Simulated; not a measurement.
# How long does r²SCAN take for RbNdO2?

The system is a crystal of composition RbNdO2. A run at the r²SCAN level (4 atoms, 4×4×4 k mesh) needed 4.5 s, on 4 threads of an Arm Neoverse V2. Every run below took under ten seconds.

Cell: 4 atoms, space group R-3m, edges of 6.856 Å, angles of 30.8°, 18.70 Å³ per atom. Single points with forces, stress, DOS, populations and fields on a grid, run with an electronic-structure code. Settings: a 4×4×4 k mesh; no spin polarisation. Each run used 4 threads of an Arm Neoverse V2.

| Method | Basis | Gap (eV) | Pressure (GPa) | Largest force (eV/Å) | Wall time |
| --- | --- | --- | --- | --- | --- |
| PBE | PAW, 420 eV | none | −1.9 | 0.138 | 1.2 s |
| r²SCAN | PAW, 500 eV | none | −2.9 | 0.175 | 4.5 s |

No cost ratio is given, since the runs differ in settings.

The r²SCAN run was launched with `dft run input.yaml --threads 4 --pin off --max-ram 6144MiB --backend cpu --events-out ev --progress --plain --runs-dir out`.

Each time is the wall time of a single run on a shared host, where other jobs can slow it. The program was a development build of December 2026, and later builds may differ in speed. The 4×4×4 mesh is coarse, and a denser one would cost more. Results belong to these settings; their convergence is not shown here.
